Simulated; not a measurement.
# How long does CCSDT(Q) take for VF2?

VF2 has 3 atoms, and is taken here with a charge of +1 and with spin multiplicity 1. A run at the CCSDT(Q)/def2-SVP level (59 basis functions) needed 7.0 s, on one NVIDIA H100 GPU and 2 threads of an AMD EPYC 7R13 (Zen 3).

Neighbour distances: V–F 1.76 Å. Single points, computed with an electronic-structure code. Settings: def2-SVP (59 functions).

| Method | Energy (hartree) | Correlation energy (hartree) | Wall time | Hardware | Notes |
| --- | --- | --- | --- | --- | --- |
| PBE | −1142.74955 | – | 19 s | 1 thread, AMD EPYC 7R13 (Zen 3) | unrestricted |
| r²SCAN | −1143.05021 | – | 27 s | 1 thread, AMD EPYC 7R13 (Zen 3) | unrestricted; also forces |
| HF | −1141.24502 | – | 4.2 s | 1 thread, AMD EPYC 7R13 (Zen 3) | unrestricted |
| B3LYP | −1143.16294 | – | 18 s | 1 thread, AMD EPYC 7R13 (Zen 3) | unrestricted |
| PBE0 | −1142.74555 | – | 25 s | 1 thread, AMD EPYC 7R13 (Zen 3) | unrestricted; also forces |
| r²SCANh | −1143.01967 | – | 33 s | 1 thread, AMD EPYC 7R13 (Zen 3) | unrestricted |
| B2PLYP | −1142.73990 | – | 15 s | 1 thread, AMD EPYC 7R13 (Zen 3) | 11 frozen orbitals; unrestricted |
| RPA@PBE | −1141.91649 | −0.77480 | 16 s | 1 thread, AMD EPYC 7R13 (Zen 3) | 11 frozen orbitals; unrestricted |
| CCSD(T) | −1141.70620 | −0.49861 | 8.5 s | 1 thread, AMD EPYC 7R13 (Zen 3) | 11 frozen orbitals; also forces |
| CCSDT(Q) | −1141.71225 | −0.50466 | 7.0 s | 1 × NVIDIA H100 + 2 threads, AMD EPYC 7R13 (Zen 3) | 11 frozen orbitals |

No ratio to PBE is drawn for the higher levels, because of different hardware or settings or searches for a lower state. ⟨S²⟩ of the unrestricted determinant reaches 1.00, against 0.00 for a pure spin state. CCSDT(Q) lies 6.05 millihartree below CCSD(T). A busy host probably lengthened several of these runs.

The CCSDT(Q) run was launched with `dft run in.yaml --threads 2 --pin off --events-out ev --progress --plain --max-ram 16896MiB --backend cuda --devices 0, --max-vram 18GiB`.

Times are wall-clock times, each measured once on a host shared with other jobs, which makes it rough. Other jobs may have used the GPU too. The times of the program are those of a development build of December 2026. Unless noted, its times include a search for a lower state from other starts. The results hold for the settings shown, and need not be converged.
